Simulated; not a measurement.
How long does B3LYP take for Y16HO23?

The system is a supercell of composition Y16HO23 with a charge of +1 per cell. A run at the B3LYP level (40 atoms, 1×1×1 shifted k mesh) needed 59 s, on 8 threads of an Arm Neoverse V1, building on an earlier run. Every run below took under five minutes.

Cell: 40 atoms, edges of 9.229 Å, angles of 109.5°, 15.13 Å³ per atom. Single points with forces, run with an electronic-structure code. Settings: plane waves to 420 eV with PAW (an earlier set); a 1×1×1 shifted k mesh; no spin polarisation. Hardware for each run: 8 threads of an Arm Neoverse V1.

Method  Gap (eV)  Largest force (eV/Å)  Wall time  Notes
PBE     3.89      2.087                 5.3 s
B3LYP   5.72      2.244                 59 s       started from an earlier run

No ratio is drawn from the two times, since the runs differ in settings. From PBE to B3LYP the gap goes from 3.89 to 5.72 eV. The forces show that the atoms are well away from equilibrium.

The B3LYP run was launched with:
    dft run input.yaml --threads 8 --pin off --max-ram 18841MiB --backend cpu --events-out ev --progress --plain --runs-dir out

Times are wall-clock times, each measured once on a shared host, where other jobs can slow it. The times of the program are those of a development build of December 2026. Gaps lie between the cell's highest filled and lowest empty level on the k mesh. The 1×1×1 mesh is coarse, and a denser one would cost more. Results belong to these settings; their convergence is not shown here.
